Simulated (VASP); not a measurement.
How long does r²SCAN take for Ag3Al?

The system is a crystal of composition Ag3Al. A run at the r²SCAN level (4 atoms, 10×10×3 k mesh) finished in 3.4 min in VASP, with 1 MPI rank on an Intel Xeon.

Cell: 4 atoms, space group Cmmm, edges of 2.865, 2.865 and 8.982 Å, angles of 90°, 90° and 108.3°, 17.49 Å³ per atom. Single points with forces and stress, computed with VASP 6.6.1. Settings: no spin polarisation.

Method  Basis                 k mesh   Gap (eV)  Pressure (GPa)  Largest force (eV/Å)  Wall time  Hardware                                               Notes
LDA     PAW (Ag, Al), 500 eV  12×12×4  none      −9.0            0.131                 1.7 min    1 MPI rank, Intel Xeon                                 also fields on a grid
PBEsol  PAW (Ag, Al), 520 eV  10×10×3  none      −5.7            0.136                 1.9 min    1 MPI rank, Intel Xeon Platinum 8259CL (Cascade Lake)
r²SCAN  PAW (Ag, Al), 550 eV  10×10×3  none      −3.3            0.086                 3.4 min    1 MPI rank, Intel Xeon                                 also fields on a grid

No ratio to LDA is drawn for r²SCAN, since the runs differ in settings. The time of r²SCAN includes a first step with PBE, which took 44 s.

Each step of the r²SCAN run was launched with:
    mpirun -np 1 vasp_std > vasp.out

Times are wall-clock times, each measured once on a shared host, where other jobs can slow it. Results belong to these settings; their convergence is not shown here.
